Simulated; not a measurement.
What PBE and PBE0 cost for BSiH7O3

BSiH7O3 has 12 atoms, and is taken here as neutral and with spin multiplicity 1. A geometry optimisation at the PBE0-D4/def2-SVP level (109 basis functions) took 33 s, on 4 threads of an Intel Xeon Platinum 8259CL (Cascade Lake). Every run below took under a minute.

Neighbour distances at the start: B–O 1.36 to 1.39 Å, Si–H 1.47 to 1.50 Å, O–H 0.96 Å. No bond of normal length joins BH3O3 and SiH4, which come within 2.22 Å. Geometry optimisation, run with an electronic-structure code. Settings: def2-SVP (109 functions). PBE0-D4 took 33 s on 4 threads of an Intel Xeon Platinum 8259CL (Cascade Lake). Result: energy −543.68443 hartree, dipole 2.86 D.

Neighbour distances at the start: B–O 1.37 to 1.44 Å, Si–H 1.45 to 1.51 Å, O–H 0.97 Å. No bond of normal length joins BH3O3 and SiH4, which come within 2.28 Å. Geometry optimisation, computed with an electronic-structure code. Settings: def2-SVP (109 functions). PBE-D4 took 26 s on 2 threads of an Intel Xeon Platinum 8488C (Sapphire Rapids). Result: energy −543.64976 hartree, dipole 0.53 D.

The PBE0-D4 run was launched with:
    dft run input.yaml --threads 4 --pin off --max-ram 5120MiB --backend cpu --events-out ev --progress --plain --runs-dir out

Each time is the wall time of a single run on a host shared with other jobs, which makes it rough. The program was a development build of December 2026, and later builds may differ in speed. Unless noted, its times include a search for a lower state from other starts. The results hold for the settings shown, and need not be converged.
